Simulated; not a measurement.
# C2H11NSi at 12 levels of theory: results, times and hardware

C2H11NSi has 15 atoms, and is taken here as neutral and with spin multiplicity 1. A run at the CCSD(T)/def2-TZVPP level (289 basis functions) needed 25 s, on 8 threads of an Intel Xeon 6975P-C (Granite Rapids). Every run below took under a minute.

Neighbour distances include: Si–N 1.72 Å, Si–C 1.86 Å, C–N 1.45 Å, Si–H 1.49 to 1.50 Å. No bond of normal length joins C2H9NSi and H2, which come within 2.62 Å. The geometry need not be a minimum. Single points, computed with an electronic-structure code. Hardware for each run: 8 threads of an Intel Xeon 6975P-C (Granite Rapids).

| Method | Basis | Energy (hartree) | Correlation energy (hartree) | HOMO–LUMO gap (eV) | Wall time | Notes |
| --- | --- | --- | --- | --- | --- | --- |
| LDA | def2-TZVPP (289 functions) | −424.69395 | – | – | 0.50 s |  |
| PBE-D4 | def2-TZVPP (289 functions) | −426.79382 | – | – | 0.70 s |  |
| B97M-V | def2-TZVPP (289 functions) | −427.05287 | – | – | 2.1 s |  |
| r²SCAN-D4 | def2-TZVPP (289 functions) | −427.02337 | – | – | 1.1 s |  |
| HF | STO-3G (35 functions) | −420.53618 | – | – | 0.10 s |  |
| B3LYP-D4 | def2-TZVPP (289 functions) | −427.18852 | – | – | 0.90 s |  |
| PBE0-D4 | def2-TZVPP (289 functions) | −426.84794 | – | 7.56 | 1.0 s |  |
| ωB97M-V | def2-TZVPP (289 functions) | −427.02060 | – | – | 2.1 s |  |
| PBE-QIDH | def2-TZVPP (289 functions) | −426.74174 | – | – | 1.8 s | 8 frozen orbitals |
| MP2 | def2-QZVPP (571 functions) | −426.37992 | −0.78128 | – | 8.0 s | 8 frozen orbitals |
| RPA@PBE | def2-TZVPP (289 functions) | −426.82090 | −1.28554 | – | 1.8 s | 8 frozen orbitals |
| CCSD(T) | def2-TZVPP (289 functions) | −426.40160 | −0.81950 | – | 25 s | 8 frozen orbitals |

On like hardware and at like settings, PBE-QIDH/def2-TZVPP took about 0.84 times as long as B97M-V/def2-TZVPP, RPA@PBE/def2-TZVPP about 0.84 times and CCSD(T)/def2-TZVPP about 12 times. A ratio under one can come from fewer iterations or a quieter host. No ratio to B97M-V/def2-TZVPP is drawn for B3LYP-D4/def2-TZVPP or MP2/def2-QZVPP, because of different settings or a very short run.

The CCSD(T)/def2-TZVPP run was launched with `dft run in.yaml --threads 8 --pin off --events-out ev --progress --plain --max-ram 19148MiB`.

Times are wall-clock times, each measured once on a host shared with other jobs, which makes it rough. The times of the program are those of a development build of December 2026. Unless noted, its times include a search for a lower state from other starts. The results hold for the settings shown, and need not be converged.
